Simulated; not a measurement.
# The cost of calculations on C2H6N2

C2H6N2 has 10 atoms, and is taken here with a charge of +1 and with spin multiplicity 2. A run at the ωB97X/def2-TZVPD level (202 basis functions) took 12 s, on 2 threads of an Arm Neoverse V2.

Neighbour distances: C–N 1.27 to 1.44 Å, N–H 1.00 to 1.02 Å, C–H 1.09 to 1.10 Å. Single point with forces, run with an electronic-structure code. Settings: def2-TZVPD (202 functions); restricted open-shell; no search from other starts. ωB97X took 12 s on 2 threads of an Arm Neoverse V2. Result: energy −188.99492 hartree.

Another geometry was used too. Neighbour distances: C–N 1.59 to 1.80 Å, N–H 1.25 to 1.27 Å. No bond of normal length joins its 5 pieces, which come within 1.36 Å. The geometry need not be a minimum. Single point with forces, computed with an electronic-structure code. Settings: def2-SVPD (128 functions); unrestricted; scalar-relativistic. LC-ωPBE took 4.2 s on 2 threads of an Arm Neoverse V2. Result: energy −188.46816 hartree.

⟨S²⟩ of the unrestricted determinant reaches 1.10, against 0.75 for a pure spin state.

The ωB97X/def2-TZVPD run was launched with `dft run in.yaml --threads 2 --pin off --events-out ev --progress --plain --max-ram 4352MiB`.

Times are wall-clock times, each measured once on a host shared with other jobs, which makes it rough. The times of the program are those of a development build of December 2026. Unless noted, its times include a search for a lower state from other starts. Results belong to these settings; their convergence is not shown here.
